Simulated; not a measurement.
# What PBEsol and HSE06 cost for Be64C31As

The system is a supercell of composition Be64C31As with a charge of +1 per cell. A run at the HSE06 level (96 atoms, 1×1×1 shifted k mesh) needed 15 s, on one NVIDIA GB300 GPU and 8 threads of an Arm Neoverse V2.

Cell: 96 atoms, edges of 8.621 Å, angles of 90°, 6.67 Å³ per atom. Single point with forces, populations and analysis of states, computed with an electronic-structure code. Settings: plane waves to 420 eV with PAW; a 1×1×1 shifted k mesh; no spin polarisation; symmetry off. HSE06 took 15 s on one NVIDIA GB300 GPU and 8 threads of an Arm Neoverse V2. Result: largest force 0.019 eV/Å.

At one k point in this cell, the results of HSE06 may be off.

Starting cell: 96 atoms, edges of 8.621 Å, angles of 90°, 6.67 Å³ per atom. Its atoms' positions may differ from those above. Relaxation of the atoms, run with an electronic-structure code. Further output: populations. Settings: plane waves to 420 eV with PAW; a 1×1×1 shifted k mesh; no spin polarisation; symmetry off. PBEsol took 5.9 s on one NVIDIA GB300 GPU and 8 threads of an Arm Neoverse V2. Result: gap 2.37 eV.

The HSE06 run was launched with `dft run in.yaml --threads 8 --pin off --max-ram 118750MiB --runs-dir r --events-out ev --progress --plain --backend cuda --devices 0,`.

Times are wall-clock times, each measured once on a host shared with other jobs, which makes it rough. Other jobs may have used the GPU too. The program was a development build of December 2026, and later builds may differ in speed. Gaps lie between the cell's highest filled and lowest empty level on the k mesh. The 1×1×1 mesh is coarse, and a denser one would cost more. Results belong to these settings; their convergence is not shown here.
